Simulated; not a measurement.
# How long does CCSD(T) take for C2H11NSi2?

C2H11NSi2 (SMILES NC[SiH2]C[SiH3]) has 16 atoms, and is taken here as neutral and with spin multiplicity 1. A run at the CCSD(T)/def2-SVP level (133 basis functions) needed 8.1 s, on 2 threads of an Intel Xeon 6975P-C (Granite Rapids). Every run below took under ten seconds.

Neighbour distances include: Si–C 1.88 to 1.89 Å, C–N 1.46 Å, Si–H 1.49 to 1.50 Å, N–H 1.02 Å. Single points, run with an electronic-structure code. Each one ran with 2 threads of an Intel Xeon 6975P-C (Granite Rapids).
- MP2 (def2-TZVPP, 331 functions; 13 frozen orbitals): 9.3 s; energy −715.35760 hartree, correlation energy −0.82923 hartree
- CCSD(T) (def2-SVP, 133 functions; 13 frozen orbitals): 8.1 s; energy −714.93795 hartree, correlation energy −0.76654 hartree

No ratio is drawn from the two times, since the runs differ in settings.

Another geometry was used too. Neighbour distances include: Si–C 1.90 to 1.91 Å, C–N 1.46 Å, Si–H 1.46 to 1.47 Å, N–H 1.01 to 1.02 Å. Single point, run with an electronic-structure code. Settings: def2-SVP (133 functions); no search from other starts. r²SCAN-D4 took 1.5 s on 2 threads of an Intel Xeon 6975P-C (Granite Rapids). Result: energy −716.14026 hartree, HOMO–LUMO gap 6.03 eV.

The CCSD(T)/def2-SVP run was launched with `dft run input.yaml --threads 2 --pin off --max-ram 5220MiB --events-out events.jsonl --progress --plain --runs-dir runs`.

Times are wall-clock times, each measured once on a host shared with other jobs, which makes it rough. The times of the program are those of a development build of December 2026. Unless noted, its times include a search for a lower state from other starts. The results hold for the settings shown, and need not be converged.
